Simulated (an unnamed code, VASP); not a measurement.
# The cost of calculations on Sr7O8

The system is a supercell of composition Sr7O8. A run at the r²SCAN level (15 atoms, 4×4×4 k mesh) needed 82 s in the unnamed code, on 2 threads of an Arm Neoverse V1, building on an earlier run.

Starting cell: 15 atoms, edges of 7.347 Å, angles of 60°, 18.69 Å³ per atom. Relaxation of the atoms, computed with VASP 6.6.1. Settings: plane waves to 520 eV with PAW (O, Sr_sv); a 4×4×4 k mesh; no spin polarisation; PBE. Result: no gap.

A busy host probably lengthened the run of PBE.

Another structure of this composition: 15 atoms, edges of 7.368 Å, angles of 60°, 18.85 Å³ per atom. Single point with forces, stress, DOS, Bader charges, populations and fields on a grid, run with the unnamed code. Settings: plane waves to 500 eV with PAW; a 4×4×4 k mesh; spin-polarised; started from an earlier run. r²SCAN took 82 s on 2 threads of an Arm Neoverse V1. Result: no gap, pressure −3.6 GPa, largest force 1.419 eV/Å, net moment 2.00 μB.

The forces show that the atoms are well away from equilibrium.

The r²SCAN run was launched with `dft run input.yaml --threads 2 --pin off --max-ram 5120MiB --backend cpu --events-out ev --progress --plain --runs-dir out`.

Times are wall-clock times, each measured once on a shared host, where other jobs can slow it. The times of the unnamed code are those of a development build of December 2026. The results hold for the settings shown, and need not be converged.
